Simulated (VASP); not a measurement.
KPaO3 at 2 levels of theory: results, times and hardware

The system is a crystal of composition KPaO3. A run at the r²SCAN level (5 atoms, 8×8×8 k mesh) took 4.7 min in VASP, with 1 MPI rank on an Intel Xeon Platinum 8488C (Sapphire Rapids). Every run below took under five minutes.

Cell: 5 atoms, space group Pm-3m, edges of 4.381 Å, angles of 90°, 16.82 Å³ per atom. Single point, computed with VASP 6.6.1. Settings: plane waves to 800 eV with PAW (K_sv, O, Pa); an 8×8×8 k mesh; no spin polarisation. r²SCAN took 4.7 min with 1 MPI rank on an Intel Xeon Platinum 8488C (Sapphire Rapids). Result: gap 3.43 eV, pressure −2.3 GPa.

The time of r²SCAN includes a first step with PBE, which took 90 s.

Another cell: 5 atoms, edges of 4.381 Å, angles of 90°, 16.82 Å³ per atom. Single point with forces and stress, computed with VASP 6.6.1. Settings: plane waves to 600 eV with PAW (K_sv, O, Pa); an 8×8×8 k mesh; no spin polarisation. PBE took 4.3 min with 1 MPI rank on an Intel Xeon Platinum 8488C (Sapphire Rapids). Result: gap 3.13 eV, pressure 0.0 GPa, largest force 0.047 eV/Å.

Each step of the r²SCAN run was launched with:
    mpirun -np 1 vasp_std > vasp.out

Each time is the wall time of a single run on a shared host, where other jobs can slow it. Gaps are read on the k mesh, which can miss the band edges. Results belong to these settings; their convergence is not shown here.
